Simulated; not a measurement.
# The cost of calculations on GeH4BrF

GeH4BrF has 7 atoms, and is taken here as neutral and with spin multiplicity 1. A geometry optimisation at the PBE0/def2-mTZVP level (103 basis functions) needed 17 s, on 2 threads of an Intel Xeon Platinum 8375C (Ice Lake). Every run below took under a minute.

Neighbour distances at the start: Ge–Br 2.37 Å, Ge–F 1.73 Å, Ge–H 1.53 Å, H–H 0.71 Å. No bond of normal length joins GeH2BrF and H2, which come within 2.64 Å. Geometry optimisation, computed with an electronic-structure code. Settings: def2-mTZVP (103 functions). PBE0 took 17 s on 2 threads of an Intel Xeon Platinum 8375C (Ice Lake). Result: energy −4752.82223 hartree, dipole 2.36 D.

Neighbour distances at the start: Ge–Br 2.38 Å, Ge–F 1.75 Å, Ge–H 1.54 Å, H–H 0.72 Å. No bond of normal length joins GeH2BrF and H2, which come within 2.57 Å. Geometry optimisation, computed with an electronic-structure code. Settings: def2-SVP (98 functions). PBE-D4 took 7.3 s on 2 threads of an Intel Xeon 6975P-C (Granite Rapids). Result: energy −4751.98475 hartree, dipole 2.06 D.

The PBE0/def2-mTZVP run was launched with `dft run input.yaml --threads 2 --pin off --max-ram 3072MiB --backend cpu --events-out ev --progress --plain --runs-dir out`.

Each time is the wall time of a single run on a host shared with other jobs, which makes it rough. The times of the program are those of a development build of December 2026. Unless noted, its times include a search for a lower state from other starts. Results belong to these settings; their convergence is not shown here.
